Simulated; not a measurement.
# What LDA and CCSD(T) cost for C4H6OSi

C4H6OSi (SMILES O=C1CC1=C[SiH3]) has 12 atoms, and is taken here as neutral and with spin multiplicity 1. A run at the CCSD(T)/def2-TZVPP level (281 basis functions) needed 4.8 min, on 4 threads of an Arm Neoverse V1.

Neighbour distances include: Si–C 1.87 Å, C–O 1.19 Å, C–C 1.33 to 1.51 Å, Si–H 1.48 to 1.49 Å. Single points, run with an electronic-structure code. Each run used 4 threads of an Arm Neoverse V1.

| Method | Basis | Energy (hartree) | Correlation energy (hartree) | HOMO–LUMO gap (eV) | Dipole (D) | Wall time | Notes |
| --- | --- | --- | --- | --- | --- | --- | --- |
| LDA | def2-TZVPP (281 functions) | −517.60209 | – | 2.19 | – | 1.7 s |  |
| BLYP-D4 | def2-TZVPP (281 functions) | −520.69022 | – | 2.32 | – | 2.6 s |  |
| B97M-V | def2-TZVPP (281 functions) | −520.65858 | – | 2.85 | – | 12 s |  |
| r²SCAN-D4 | def2-TZVPP (281 functions) | −520.59191 | – | 2.62 | 3.06 | 6.0 s | also forces |
| HF | def2-TZVP (228 functions) | −519.40165 | – | – | – | 1.4 s | scalar-relativistic |
| BHLYP-D4 | def2-TZVPP (281 functions) | −520.61826 | – | 7.17 | – | 4.1 s |  |
| HSE06-D4 | def2-TZVPP (281 functions) | −520.34188 | – | 3.86 | – | 4.1 s |  |
| PBE0-D4 | def2-TZVPP (281 functions) | −520.36132 | – | 4.64 | – | 3.8 s |  |
| B2PLYP | def2-TZVPP (281 functions) | −520.43498 | – | – | – | 7.5 s | 10 frozen orbitals |
| MP2 | def2-QZVPP (535 functions) | −519.81922 | −1.04625 | – | – | 41 s | 10 frozen orbitals |
| RPA@PBE | def2-TZVPP (281 functions) | −520.28671 | −1.60453 | – | – | 11 s | 10 frozen orbitals |
| CCSD(T) | def2-TZVPP (281 functions) | −519.82095 | −1.06668 | – | – | 4.8 min | 10 frozen orbitals |

At the same numerical settings on the same kind of machine, B2PLYP/def2-TZVPP took about 4.4 times as long as LDA/def2-TZVPP, RPA@PBE/def2-TZVPP about 6.5 times and CCSD(T)/def2-TZVPP about 170 times. No ratio to LDA/def2-TZVPP is drawn for r²SCAN-D4/def2-TZVPP or MP2/def2-QZVPP, since the runs differ in settings.

The CCSD(T)/def2-TZVPP run was launched with `dft run in.yaml --threads 4 --pin off --events-out ev --progress --plain --max-ram 10444MiB`.

Each time is the wall time of a single run on a shared host, where other jobs can slow it. The program was a development build of December 2026, and later builds may differ in speed. Unless noted, its times include a search for a lower state from other starts. The results hold for the settings shown, and need not be converged.
